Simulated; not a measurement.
# AlH2TeCl at 6 levels of theory: results, times and hardware

AlH2TeCl has 5 atoms, and is taken here as neutral and with spin multiplicity 1. A run at the CCSD(T)/def2-TZVPP level (162 basis functions) finished in 29 s, on 2 threads of an Intel Xeon Platinum 8259CL (Cascade Lake).

Neighbour distances: Al–Te 2.34 Å, Al–Cl 2.70 Å, Cl–H 1.29 Å, Al–H 1.58 Å. Single points, computed with an electronic-structure code. Settings: def2-TZVPP (162 functions); core potential. Each one ran with 2 threads of an Intel Xeon Platinum 8259CL (Cascade Lake).
- PBE-D4: 1.8 s; energy −971.57686 hartree
- r²SCAN-D4: 3.4 s; energy −971.95331 hartree
- B3LYP-D4: 2.3 s; energy −972.04168 hartree
- PBE0-D4: 2.4 s; energy −971.65363 hartree, HOMO–LUMO gap 4.48 eV
- ωB97M-V: 7.5 s; energy −971.83182 hartree
- CCSD(T) (14 frozen orbitals): 29 s; energy −970.39975 hartree, correlation energy −0.76531 hartree

With matching settings and hardware, r²SCAN-D4 took about 1.9 times as long as PBE-D4, ωB97M-V about 4.1 times and CCSD(T) about 16 times.

The CCSD(T) run was launched with `dft run in.yaml --threads 2 --pin off --events-out ev --progress --plain --max-ram 4352MiB`.

Times are wall-clock times, each measured once on a shared host, where other jobs can slow it. The times of the program are those of a development build of December 2026. Unless noted, its times include a search for a lower state from other starts. The results hold for the settings shown, and need not be converged.
